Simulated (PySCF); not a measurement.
# C6H8NP: results and run times by method

C6H8NP (SMILES CPc1cccnc1) has 16 atoms, and is taken here as neutral and with spin multiplicity 1. An NMR calculation at the PBE0/pcSseg-1 level (183 basis functions) finished in 25 s in PySCF, on 1 thread of an Arm Neoverse V1.

Neighbour distances include: C–P 1.83 to 1.85 Å, C–N 1.32 Å, C–C 1.38 to 1.39 Å, P–H 1.40 Å. NMR calculations, computed with PySCF 2.14.0 (with in-house routines). Settings: pcSseg-1 (183 functions); density fitting. Each one ran with 1 thread of an Arm Neoverse V1.
- PW91: 37 s; mean C shielding 60.0 ppm, mean H shielding 26.53 ppm, HOMO–LUMO gap 3.92 eV
- PBE0 (also field gradients): 25 s; mean C shielding 64.0 ppm, mean H shielding 26.52 ppm, HOMO–LUMO gap 5.92 eV

No ratio is drawn from the two times, since the runs differ in settings.

Times are wall-clock times, each measured once on a shared host, where other jobs can slow it. The results hold for the settings shown, and need not be converged.
